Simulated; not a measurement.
How long does CCSD(T) take for C2H7FSn?

C2H7FSn (SMILES FC[CH2][SnH3]) has 11 atoms, and is taken here as neutral and with spin multiplicity 1. A run at the CCSD(T)/def2-TZVPP level (241 basis functions) took 60 s, on 4 threads of an AMD EPYC 9R45 (Zen 5). Every run below took under five minutes.

Neighbour distances include: Sn–C 2.15 Å, C–F 1.39 Å, C–C 1.50 Å, Sn–H 1.71 Å. Single points, computed with an electronic-structure code. Settings: core potential. Each run used 4 threads of an AMD EPYC 9R45 (Zen 5).

Method      Basis                       Energy (hartree)  Correlation energy (hartree)  HOMO–LUMO gap (eV)  Dipole (D)  Wall time  Notes
LDA         def2-TZVPP (241 functions)  −392.85799        –                             6.64                –           0.50 s
BLYP-D4     def2-TZVPP (241 functions)  −394.50698        –                             6.58                –           0.70 s
B97M-V      def2-TZVPP (241 functions)  −394.57981        –                             7.14                –           2.7 s
r²SCAN-D4   def2-TZVPP (241 functions)  −394.59744        –                             7.39                1.36        1.4 s      also forces
HSE06-D4    def2-TZVPP (241 functions)  −394.41242        –                             7.90                –           1.1 s
PBE0-D4     def2-TZVPP (241 functions)  −394.42407        –                             8.65                –           0.95 s
r²SCANh-D4  def2-TZVPP (241 functions)  −394.57819        –                             8.10                –           1.5 s
B2PLYP      def2-TZVPP (241 functions)  −394.26483        –                             –                   –           1.9 s      7 frozen orbitals
MP2         def2-QZVPP (463 functions)  −393.84880        −1.19759                      –                   –           9.0 s      7 frozen orbitals
RPA@PBE     def2-TZVPP (241 functions)  −394.06348        −1.47751                      –                   –           2.5 s      7 frozen orbitals
CCSD(T)     def2-TZVPP (241 functions)  −393.64291        −1.00169                      –                   –           60 s       7 frozen orbitals

With matching settings and hardware, B2PLYP/def2-TZVPP took about 0.69 times as long as B97M-V/def2-TZVPP, RPA@PBE/def2-TZVPP about as long and CCSD(T)/def2-TZVPP about 22 times. A ratio under one can come from fewer iterations or a quieter host. No ratio to B97M-V/def2-TZVPP is drawn for PBE0-D4/def2-TZVPP or MP2/def2-QZVPP, because of different settings or a very short run.

The CCSD(T)/def2-TZVPP run was launched with:
    dft run in.yaml --threads 4 --pin off --events-out ev --progress --plain --max-ram 10444MiB

Each time is the wall time of a single run on a shared host, where other jobs can slow it. The times of the program are those of a development build of December 2026. Unless noted, its times include a search for a lower state from other starts. Results belong to these settings; their convergence is not shown here.
